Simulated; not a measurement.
Timings for Cr3N2: PBE and r²SCAN

The system is a crystal of composition Cr3N2. A run at the r²SCAN level (5 atoms, 12×12×12 k mesh) took 19 s, on 1 thread of an AMD EPYC 9R45 (Zen 5). Every run below took under a minute.

Starting cell: 5 atoms, space group R32, edges of 3.675 Å, angles of 76.6°, 9.23 Å³ per atom. Relaxation of cell and atoms, run with an electronic-structure code. Settings: plane waves to 420 eV with PAW; a 12×12×12 k mesh; no spin polarisation. PBE took 50 s on 1 thread of an AMD EPYC 9R45 (Zen 5). Result: relaxed volume 9.24 Å³/atom, no gap.

Another cell: 5 atoms, space group R32, edges of 3.675 Å, angles of 76.7°, 9.24 Å³ per atom. Single point with forces and stress, computed with an electronic-structure code. Settings: plane waves to 500 eV with PAW; a 12×12×12 k mesh; no spin polarisation. r²SCAN took 19 s on 1 thread of an AMD EPYC 9R45 (Zen 5). Result: no gap, pressure −5.5 GPa, largest force 0.055 eV/Å.

The r²SCAN run was launched with:
    dft run input.yaml --threads 1 --pin off --max-ram 2560MiB --backend cpu --events-out ev --progress --plain --runs-dir out

Each time is the wall time of a single run on a host shared with other jobs, which makes it rough. The times of the program are those of a development build of December 2026. Results belong to these settings; their convergence is not shown here.
